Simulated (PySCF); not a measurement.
# C3N2O at 4 levels of theory: results, times and hardware

C3N2O (SMILES N#CC(=O)C#N) has 6 atoms, and is taken here as neutral and with spin multiplicity 1. An NMR calculation at the PBE0/pcSseg-2 level (216 basis functions) needed 29 s in PySCF, on 1 thread of an Arm Neoverse N1.

Neighbour distances: C–O 1.20 Å, C–N 1.15 Å, C–C 1.46 Å. NMR calculations, run with PySCF 2.14.0 (with in-house routines). Settings: pcSseg-2 (216 functions); density fitting. Each one ran with 1 thread of an Arm Neoverse N1.
- KT3: 32 s; mean C shielding 63.6 ppm, HOMO–LUMO gap 3.42 eV
- B97-2: 23 s; mean C shielding 56.8 ppm, HOMO–LUMO gap 5.54 eV
- PBE0 (also field gradients and fields on a grid): 29 s; mean C shielding 54.7 ppm, HOMO–LUMO gap 5.92 eV
- ωB97X-D: 30 s; mean C shielding 53.9 ppm, HOMO–LUMO gap 9.69 eV

With matching settings and hardware, ωB97X-D took about as long as KT3. No ratio to KT3 is drawn for PBE0, since the runs differ in settings.

Times are wall-clock times, each measured once on a shared host, where other jobs can slow it. Results belong to these settings; their convergence is not shown here.
